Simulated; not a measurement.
# What PBEsol and r²SCAN cost for ZnGa7N7O

The system is a periodic cell of composition ZnGa7N7O. A run at the r²SCAN level (96 atoms, 1×1×1 shifted k mesh) finished in 17 s, on one NVIDIA H100 GPU and 4 threads of an AMD EPYC 7R13 (Zen 3).

Cell: 96 atoms, space group P1, edges of 9.580, 11.068 and 10.399 Å, angles of 90°, 11.49 Å³ per atom. Single point with forces, populations and analysis of states, run with an electronic-structure code. Settings: plane waves to 500 eV with PAW; a 1×1×1 shifted k mesh; no spin polarisation; symmetry off. r²SCAN took 17 s on one NVIDIA H100 GPU and 4 threads of an AMD EPYC 7R13 (Zen 3). Result: gap 2.26 eV, largest force 0.198 eV/Å.

Starting cell: 96 atoms, space group P1, edges of 9.565, 11.045 and 10.378 Å, angles of 90°, 11.42 Å³ per atom. Relaxation of the atoms and part of the cell, computed with an electronic-structure code. Further output: populations. Settings: plane waves to 420 eV with PAW; a 1×1×1 shifted k mesh; no spin polarisation; symmetry off. PBEsol took 25 s on one NVIDIA H100 GPU and 4 threads of an AMD EPYC 7R13 (Zen 3). Result: relaxed volume 11.49 Å³/atom, gap 1.88 eV.

The r²SCAN run was launched with `dft run in.yaml --threads 4 --pin off --max-ram 61750MiB --runs-dir r --events-out ev --progress --plain --backend cuda --devices 0, --max-vram 37GiB`.

Times are wall-clock times, each measured once on a host shared with other jobs, which makes it rough. Other jobs may have used the GPU too. The program was a development build of December 2026, and later builds may differ in speed. Gaps are read on the k mesh, which can miss the band edges. Results belong to these settings; their convergence is not shown here.
